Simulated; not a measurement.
Hf32NO62: results and run times by method

The system is a supercell of composition Hf32NO62. A run at the HSE06 level (95 atoms, 1×1×1 shifted k mesh) needed 1.7 min, on one NVIDIA GB200 GPU and 8 threads of an Arm Neoverse V2. Every run below took under five minutes.

Cell: 95 atoms, edges of 10.192, 10.353 and 10.541 Å, angles of 90°, 99.6° and 90°, 11.54 Å³ per atom. Single points with forces, populations and analysis of states, run with an electronic-structure code. Settings: a 1×1×1 shifted k mesh; spin-polarised; symmetry off. Each run used one NVIDIA GB200 GPU and 8 threads of an Arm Neoverse V2.

Method  Basis        Gap (eV)  Largest force (eV/Å)  Net moment (μB)  Wall time
r²SCAN  PAW, 500 eV  1.39      0.134                 1.00             9.8 s
HSE06   PAW, 420 eV  1.96      0.185                 1.00             1.7 min

No cost ratio is given, since the runs differ in settings.

The HSE06 run was launched with:
    dft run in.yaml --threads 8 --pin off --max-ram 118750MiB --runs-dir r --events-out ev --progress --plain --backend cuda --devices 0, --max-vram 170GiB

Times are wall-clock times, each measured once on a host shared with other jobs, which makes it rough. Other jobs may have used the GPU too. The program was a development build of December 2026, and later builds may differ in speed. With spin, its times can include a search for a lower state. Gaps lie between the cell's highest filled and lowest empty level on the k mesh. Results belong to these settings; their convergence is not shown here.
